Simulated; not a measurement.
Timings for CH5PSSi: LDA, CCSD(T) and more

CH5PSSi (SMILES P[SiH]1CS1) has 9 atoms, and is taken here as neutral and with spin multiplicity 1. A run at the CCSD(T)/def2-TZVPP level (227 basis functions) took 2.1 min, on 2 threads of an Arm Neoverse V1. Every run below took under five minutes.

Neighbour distances include: Si–S 2.09 Å, Si–P 2.24 Å, C–S 1.86 Å, Si–C 1.84 Å. Single points, computed with an electronic-structure code. Each one ran with 2 threads of an Arm Neoverse V1.

Method      Basis                       Energy (hartree)  Correlation energy (hartree)  HOMO–LUMO gap (eV)  Dipole (D)  Wall time  Notes
LDA         def2-TZVPP (227 functions)  −1066.02837       –                             4.23                –           2.1 s
BLYP-D4     def2-TZVPP (227 functions)  −1070.18916       –                             4.27                –           3.7 s
B97M-V      def2-TZVPP (227 functions)  −1069.94929       –                             4.85                –           19 s
r²SCAN-D4   def2-TZVPP (227 functions)  −1070.10528       –                             4.78                1.16        9.5 s      also forces
HSE06-D4    def2-TZVPP (227 functions)  −1069.75239       –                             5.54                –           6.5 s
PBE0-D4     def2-TZVPP (227 functions)  −1069.77630       –                             6.31                –           6.0 s
r²SCANh-D4  def2-TZVPP (227 functions)  −1070.09829       –                             5.51                –           10 s
PBE-QIDH    def2-TZVPP (227 functions)  −1069.50319       –                             –                   –           11 s       16 frozen orbitals
MP2         def2-QZVPP (417 functions)  −1068.72818       −0.66667                      –                   –           34 s       16 frozen orbitals
RPA@PBE     def2-TZVPP (227 functions)  −1069.05741       −1.08149                      –                   –           8.0 s      16 frozen orbitals
CCSD(T)     def2-TZVPP (227 functions)  −1068.73489       −0.70491                      –                   –           2.1 min    16 frozen orbitals

At the same numerical settings on the same kind of machine, PBE-QIDH/def2-TZVPP took about 5.0 times as long as LDA/def2-TZVPP, RPA@PBE/def2-TZVPP about 3.8 times and CCSD(T)/def2-TZVPP about 59 times. No ratio to LDA/def2-TZVPP is drawn for r²SCAN-D4/def2-TZVPP or MP2/def2-QZVPP, since the runs differ in settings.

The CCSD(T)/def2-TZVPP run was launched with:
    dft run in.yaml --threads 2 --pin off --events-out ev --progress --plain --max-ram 4352MiB

Times are wall-clock times, each measured once on a host shared with other jobs, which makes it rough. The program was a development build of December 2026, and later builds may differ in speed. Unless noted, its times include a search for a lower state from other starts. The results hold for the settings shown, and need not be converged.
